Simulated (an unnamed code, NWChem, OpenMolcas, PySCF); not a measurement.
Timings for C2N2: PBE, CCSD(T) and more

C2N2 has 4 atoms, and is taken here with a charge of +1 and with spin multiplicity 2. A run at the CCSD(T)/def2-TZVPP level (124 basis functions) took 13 s in the unnamed code, on 4 threads of an Arm Neoverse V1.

Neighbour distances: N–N 1.27 Å, C–N 1.18 Å. Single points, run with the unnamed code. Settings: unrestricted. Each run used 4 threads of an Arm Neoverse V1.

Method     Basis                       Energy (hartree)  Correlation energy (hartree)  Wall time  Notes
PBE-D4     def2-TZVPP (124 functions)  −184.96674        –                             2.3 s
r²SCAN-D4  def2-TZVPP (124 functions)  −185.06095        –                             18 s
B3LYP-D4   def2-TZVPP (124 functions)  −185.16219        –                             3.2 s
PBE0-D4    def2-TZVPP (124 functions)  −184.93543        –                             3.6 s
ωB97M-V    def2-TZVPP (124 functions)  −185.09696        –                             34 s
B2PLYP     def2-TZVPP (124 functions)  −184.99947        –                             92 s       4 frozen orbitals
MP2        def2-QZVPP (228 functions)  −184.74734        −0.59685                      30 s       4 frozen orbitals
CCSD(T)    def2-TZVPP (124 functions)  −184.77815        −0.63479                      13 s       4 frozen orbitals

No ratio to PBE-D4/def2-TZVPP is drawn for the higher levels, because of different settings or searches for a lower state. ⟨S²⟩ of the unrestricted determinant reaches 1.33, against 0.75 for a pure spin state. The T1 diagnostic reaches 0.057, so coupled cluster is less dependable here than usual.

Another geometry was used too. Neighbour distances: N–N 1.27 Å, C–N 1.17 Å. Single points, run with PySCF 2.14.0. Settings: cc-pVTZ (120 functions); unrestricted. Each run used 1 thread of an AMD EPYC 9R45 (Zen 5).

Method  Energy (hartree)  Notes
PBE     −184.95826
r²SCAN  −185.05541
B3LYP   −185.13155
B2PLYP  −184.98674        4 frozen orbitals

Neighbour distances: N–N 1.27 Å, C–N 1.18 Å. Single points, run with OpenMolcas 26.06. Settings: cc-pVTZ (120 functions); unrestricted. Each one ran with 1 thread of an Arm Neoverse V2.

Method  Energy (hartree)
PBE     −184.95845
r²SCAN  −185.05514
HF      −184.06196
B3LYP   −185.15281

The geometry is the same as just above. Single points, run with NWChem 7.3.0. Settings: cc-pVTZ (120 functions); unrestricted.

Method  Energy (hartree)  Correlation energy (hartree)  Hardware                                        Notes
PBE     −184.91982        –                             1 thread, Intel Xeon Platinum 8375C (Ice Lake)
r²SCAN  −185.02675        –                             1 thread, Intel Xeon Platinum 8375C (Ice Lake)
HF      −184.13672        –                             1 thread, Intel Xeon 6975P-C (Granite Rapids)
B3LYP   −185.13454        –                             1 thread, Intel Xeon Platinum 8375C (Ice Lake)
MP2     −184.69757        −0.56084                      1 thread, Intel Xeon 6975P-C (Granite Rapids)   4 frozen orbitals

⟨S²⟩ of the unrestricted determinant reaches 1.32, against 0.75 for a pure spin state.

The CCSD(T)/def2-TZVPP run was launched with:
    dft run in.yaml --threads 4 --pin off --events-out ev --progress --plain --max-ram 10444MiB

Times are wall-clock times, each measured once on a host shared with other jobs, which makes it rough. The unnamed code was a development build of December 2026, and later builds may differ in speed. Unless noted, its times include a search for a lower state from other starts. The results hold for the settings shown, and need not be converged.
